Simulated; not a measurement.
# C2H5BFGa: results and run times by method

C2H5BFGa has 10 atoms, and is taken here as neutral and with spin multiplicity 1. A run at the r²SCAN-D4/def2-SVP level (113 basis functions) finished in 1.9 s, on 2 threads of an Arm Neoverse V2. Every run below took under ten seconds.

Neighbour distances include: Ga–F 1.80 Å, Ga–B 2.47 Å, C–C 1.52 Å, B–C 1.55 Å. Single points, computed with an electronic-structure code. Each one ran with 2 threads of an Arm Neoverse V2.
- r²SCAN-D4 (def2-SVP, 113 functions; no search from other starts): 1.9 s; energy −2128.23600 hartree
- HF (STO-3G, 43 functions): 0.42 s; energy −2100.89956 hartree

No cost ratio is given, since the runs differ in settings.

The r²SCAN-D4/def2-SVP run was launched with `dft run input.yaml --threads 2 --pin off --max-ram 4350MiB --events-out events.jsonl --progress --plain --runs-dir runs`.

Times are wall-clock times, each measured once on a host shared with other jobs, which makes it rough. The program was a development build of December 2026, and later builds may differ in speed. Unless noted, its times include a search for a lower state from other starts. Results belong to these settings; their convergence is not shown here.
